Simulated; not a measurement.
# Timings for AlSiNH5Cl: HF and r²SCAN

AlSiNH5Cl (SMILES [SiH2]=[NH+][AlH2-][Cl]) has 9 atoms, and is taken here as neutral and with spin multiplicity 1. A run at the r²SCAN-D4/def2-SVP level (93 basis functions) needed 2.8 s, on 1 thread of an Arm Neoverse V2. Every run below took under ten seconds.

Neighbour distances include: Al–Cl 2.05 Å, Si–N 1.64 Å, Al–N 2.02 Å, Si–H 1.45 to 1.46 Å. Single points, computed with an electronic-structure code. Each run used 1 thread of an Arm Neoverse V2.

| Method | Basis | Energy (hartree) | HOMO–LUMO gap (eV) | Wall time | Notes |
| --- | --- | --- | --- | --- | --- |
| r²SCAN-D4 | def2-SVP (93 functions) | −1049.46147 | 2.10 | 2.8 s | no search from other starts |
| HF | STO-3G (37 functions) | −1035.90501 | – | 0.20 s |  |

No cost ratio is given, since the runs differ in settings.

The r²SCAN-D4/def2-SVP run was launched with `dft run input.yaml --threads 1 --pin off --max-ram 2610MiB --events-out events.jsonl --progress --plain --runs-dir runs`.

Times are wall-clock times, each measured once on a host shared with other jobs, which makes it rough. The program was a development build of December 2026, and later builds may differ in speed. Unless noted, its times include a search for a lower state from other starts. Results belong to these settings; their convergence is not shown here.
